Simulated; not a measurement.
# How long does CCSD(T) take for CH6AlB2F?

CH6AlB2F has 11 atoms, and is taken here as neutral and with spin multiplicity 1. A run at the CCSD(T)/def2-SVP level (104 basis functions) finished in 6.0 s, on 2 threads of an Arm Neoverse V2. Every run below took under ten seconds.

Neighbour distances include: Al–F 1.66 Å, Al–C 1.96 Å, Al–B 2.03 to 2.23 Å, B–C 1.53 Å. Single points, computed with an electronic-structure code. Each one ran with 2 threads of an Arm Neoverse V2.

| Method | Basis | Energy (hartree) | Correlation energy (hartree) | HOMO–LUMO gap (eV) | Dipole (D) | Wall time | Notes |
| --- | --- | --- | --- | --- | --- | --- | --- |
| PBE0 | def2-TZVPD (248 functions) | −433.49637 | – | 6.61 | 1.07 | 7.8 s | also forces |
| MP2 | def2-TZVPP (250 functions) | −432.94298 | −0.73364 | – | – | 4.2 s | 9 frozen orbitals |
| CCSD(T) | def2-SVP (104 functions) | −432.54890 | −0.65041 | – | – | 6.0 s | 9 frozen orbitals |

No ratio to PBE0/def2-TZVPD is drawn for MP2/def2-TZVPP or CCSD(T)/def2-SVP, since the runs differ in settings.

The CCSD(T)/def2-SVP run was launched with `dft run input.yaml --threads 2 --pin off --max-ram 4350MiB --events-out events.jsonl --progress --plain --runs-dir runs`.

Each time is the wall time of a single run on a host shared with other jobs, which makes it rough. The program was a development build of December 2026, and later builds may differ in speed. Unless noted, its times include a search for a lower state from other starts. Results belong to these settings; their convergence is not shown here.
